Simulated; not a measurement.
# CH3ClIn at 2 levels of theory: results, times and hardware

CH3ClIn (SMILES Cl[CH2][InH]) has 6 atoms, and is taken here as neutral and with spin multiplicity 2. A run at the r²SCAN-D4/def2-SVP level (73 basis functions) needed 9.3 s, on 1 thread of an AMD EPYC (Zen 3). Every run below took under ten seconds.

Neighbour distances: In–C 2.54 Å, C–Cl 1.75 Å, In–H 2.16 Å, C–H 1.09 Å. Single points, run with an electronic-structure code. Settings: unrestricted. Hardware for each run: 1 thread of an AMD EPYC (Zen 3).

| Method | Basis | Energy (hartree) | Wall time | Notes |
| --- | --- | --- | --- | --- |
| r²SCAN-D4 | def2-SVP (73 functions) | −689.99640 | 9.3 s | no search from other starts; core potential |
| HF | STO-3G (44 functions) | −6176.47090 | 3.9 s |  |

No ratio is drawn from the two times, since the runs differ in settings.

The r²SCAN-D4/def2-SVP run was launched with `dft run input.yaml --threads 1 --pin off --max-ram 2610MiB --events-out events.jsonl --progress --plain --runs-dir runs`.

Times are wall-clock times, each measured once on a host shared with other jobs, which makes it rough. The program was a development build of December 2026, and later builds may differ in speed. Unless noted, its times include a search for a lower state from other starts. Results belong to these settings; their convergence is not shown here.
